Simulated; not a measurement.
# CH8ClNSi2 at 11 levels of theory: results, times and hardware

CH8ClNSi2 (SMILES C[Si](N)([SiH3])Cl) has 13 atoms, and is taken here as neutral and with spin multiplicity 1. A run at the CCSD(T)/def2-TZVPP level (300 basis functions) finished in 2.8 min, on 4 threads of an Intel Xeon Platinum 8488C (Sapphire Rapids). Every run below took under five minutes.

Neighbour distances include: Si–Cl 2.09 Å, Si–Si 2.34 Å, Si–N 1.71 Å, Si–C 1.86 Å. Single points, run with an electronic-structure code. Hardware for each run: 4 threads of an Intel Xeon Platinum 8488C (Sapphire Rapids).

| Method | Basis | Energy (hartree) | Correlation energy (hartree) | HOMO–LUMO gap (eV) | Dipole (D) | Wall time | Notes |
| --- | --- | --- | --- | --- | --- | --- | --- |
| LDA | def2-TZVPP (300 functions) | −1132.35553 | – | 5.65 | – | 1.4 s |  |
| revPBE-D4 | def2-TZVPP (300 functions) | −1136.82270 | – | 5.71 | – | 1.9 s |  |
| B97M-V | def2-TZVPP (300 functions) | −1136.75774 | – | 6.16 | – | 7.0 s |  |
| r²SCAN-D4 | def2-TZVPP (300 functions) | −1136.89395 | – | 6.27 | 2.07 | 3.9 s | also forces |
| HSE06-D4 | def2-TZVPP (300 functions) | −1136.50218 | – | 7.07 | – | 3.6 s |  |
| PBE0-D4 | def2-TZVPP (300 functions) | −1136.52961 | – | 7.84 | – | 3.3 s |  |
| r²SCAN0-D4 | def2-TZVPP (300 functions) | −1136.87534 | – | 8.20 | – | 4.7 s |  |
| B2PLYP | def2-TZVPP (300 functions) | −1136.57146 | – | – | – | 6.0 s | 17 frozen orbitals |
| MP2 | def2-QZVPP (564 functions) | −1135.44936 | −0.89690 | – | – | 23 s | 17 frozen orbitals |
| RPA@PBE | def2-TZVPP (300 functions) | −1135.88896 | −1.43624 | – | – | 4.7 s | 17 frozen orbitals |
| CCSD(T) | def2-TZVPP (300 functions) | −1135.45078 | −0.93386 | – | – | 2.8 min | 17 frozen orbitals |

At the same numerical settings on the same kind of machine, B2PLYP/def2-TZVPP took about 4.3 times as long as LDA/def2-TZVPP, RPA@PBE/def2-TZVPP about 3.4 times and CCSD(T)/def2-TZVPP about 120 times. No ratio to LDA/def2-TZVPP is drawn for r²SCAN-D4/def2-TZVPP or MP2/def2-QZVPP, since the runs differ in settings.

The CCSD(T)/def2-TZVPP run was launched with `dft run in.yaml --threads 4 --pin off --events-out ev --progress --plain --max-ram 10444MiB`.

Times are wall-clock times, each measured once on a shared host, where other jobs can slow it. The times of the program are those of a development build of December 2026. Unless noted, its times include a search for a lower state from other starts. The results hold for the settings shown, and need not be converged.
